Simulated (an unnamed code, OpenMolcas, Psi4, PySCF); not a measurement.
# What CCSD(T) cost for SnCl2F2

SnCl2F2 (SMILES [F][Sn]([F])([Cl])[Cl]) has 5 atoms, and is taken here as neutral and with spin multiplicity 1. A run at the CCSD(T)/def2-TZVPP level (196 basis functions) finished in 19 s in the unnamed code, on 4 threads of an Intel Xeon Platinum 8581C (Emerald Rapids).

Neighbour distances: Sn–Cl 2.27 Å, Sn–F 1.89 Å. Single points, computed with the unnamed code. Settings: core potential. Hardware for each run: 4 threads of an Intel Xeon Platinum 8581C (Emerald Rapids).

| Method | Basis | Energy (hartree) | Correlation energy (hartree) | HOMO–LUMO gap (eV) | Dipole (D) | Wall time | Notes |
| --- | --- | --- | --- | --- | --- | --- | --- |
| BLYP-D4 | def2-TZVPP (196 functions) | −1334.60197 | – | 4.40 | – | 0.90 s |  |
| revPBE-D4 | def2-TZVPP (196 functions) | −1334.47727 | – | 4.60 | – | 0.90 s |  |
| B97M-V | def2-TZVPP (196 functions) | −1334.35517 | – | 5.26 | – | 2.6 s |  |
| r²SCAN-D4 | def2-TZVPP (196 functions) | −1334.60466 | – | 5.12 | 1.44 | 2.1 s | also forces |
| HSE06-D4 | def2-TZVPP (196 functions) | −1334.15275 | – | 6.17 | – | 1.7 s |  |
| PBE0-D4 | def2-TZVPP (196 functions) | −1334.17749 | – | 6.95 | – | 1.6 s |  |
| ωB97X-V | def2-TZVPP (196 functions) | −1334.43762 | – | 11.61 | – | 3.3 s |  |
| PBE-QIDH | def2-TZVPP (196 functions) | −1333.78910 | – | – | – | 2.6 s | 16 frozen orbitals |
| MP2 | def2-QZVPP (336 functions) | −1333.02818 | −1.48617 | – | – | 6.5 s | 16 frozen orbitals |
| RPA@PBE | def2-TZVPP (196 functions) | −1333.19349 | −1.77251 | – | – | 2.4 s | 16 frozen orbitals |
| CCSD(T) | def2-TZVPP (196 functions) | −1332.74530 | −1.24324 | – | – | 19 s | 16 frozen orbitals |

On like hardware and at like settings, PBE-QIDH/def2-TZVPP took about as long as B97M-V/def2-TZVPP, RPA@PBE/def2-TZVPP about 0.90 times as long and CCSD(T)/def2-TZVPP about 7.1 times as long. A ratio under one can come from fewer iterations or a quieter host. No ratio to B97M-V/def2-TZVPP is drawn for MP2/def2-QZVPP, since the runs differ in settings.

The geometry is the same as above. Single points, run with Psi4 1.11. Settings: def2-SVP (90 functions); core potential. Each one ran with 1 thread of an Intel Xeon 6975P-C (Granite Rapids).

| Method | Energy (hartree) | Correlation energy (hartree) | HOMO–LUMO gap (eV) | Dipole (D) | Notes |
| --- | --- | --- | --- | --- | --- |
| PBE | −1333.49597 | – | 4.50 | 1.29 |  |
| r²SCAN | −1334.00735 | – | 5.09 | 1.32 | also forces |
| HF | −1330.90514 | – | 14.37 | 1.73 | also forces |
| HSE06 | −1333.63143 | – | 6.12 | 1.44 | also forces |
| DSD-PBEP86 | −1332.61074 | – | – | – | 16 frozen orbitals; density fitting for correlation |
| MP2 | −1331.64517 | −0.74003 | – | – | 16 frozen orbitals |
| MP3 | −1331.66084 | −0.75570 | – | – | 16 frozen orbitals |
| CCSD(T) | −1331.68537 | −0.78023 | – | – | 16 frozen orbitals |

MP2 gives 95 % of the correlation energy of CCSD(T).

The geometry is the same as above. Single points, run with PySCF 2.14.0. Each run used 1 thread of an Intel Xeon at 2.7 GHz.

| Method | Basis | Energy (hartree) | Correlation energy (hartree) | HOMO–LUMO gap (eV) | Dipole (D) | Notes |
| --- | --- | --- | --- | --- | --- | --- |
| PBE | def2-SVP (90 functions) | −1333.49594 | – | 4.50 | 1.29 | core potential |
| r²SCAN | def2-SVP (90 functions) | −1334.00732 | – | 5.09 | 1.32 | core potential |
| HF | def2-SVP (90 functions) | −1330.90514 | – | 14.37 | 1.73 | core potential; also forces |
| PBE0 | def2-SVP (90 functions) | −1333.57749 | – | 6.93 | 1.44 | core potential |
| B2PLYP | def2-SVP (90 functions) | −1333.35404 | – | – | – | 16 frozen orbitals; core potential |
| MP2 | 3-21G (75 functions) | −7109.22903 | −0.37507 | – | – | 30 frozen orbitals; also forces |
| CCSD(T) | def2-SVP (90 functions) | −1331.68537 | −0.78023 | – | – | 16 frozen orbitals; core potential |

The geometry is the same as above. Single points, run with OpenMolcas 26.06. Settings: def2-SVP (90 functions); core potential. Each one ran with 1 thread of an Intel Xeon 6975P-C (Granite Rapids).

| Method | Energy (hartree) | Correlation energy (hartree) | HOMO–LUMO gap (eV) | Dipole (D) | Notes |
| --- | --- | --- | --- | --- | --- |
| PBE | −1333.49594 | – | 4.50 | 1.29 | also forces |
| r²SCAN | −1334.00727 | – | 5.09 | 1.32 | also forces |
| HF | −1330.90514 | – | 14.37 | 1.73 | also forces |
| PBE0 | −1333.57749 | – | 6.93 | 1.44 | also forces |
| B2PLYP | −1333.35404 | – | – | – | 16 frozen orbitals |
| MP2 | −1331.64517 | −0.74003 | – | – | 16 frozen orbitals |
| CCSD(T) | −1331.68537 | −0.78023 | – | – | 16 frozen orbitals |

MP2 gives 95 % of the correlation energy of CCSD(T).

The CCSD(T)/def2-TZVPP run was launched with `dft run in.yaml --threads 4 --pin off --events-out ev --progress --plain --max-ram 10444MiB`.

Times are wall-clock times, each measured once on a host shared with other jobs, which makes it rough. The unnamed code was a development build of December 2026, and later builds may differ in speed. Unless noted, its times include a search for a lower state from other starts. The results hold for the settings shown, and need not be converged.
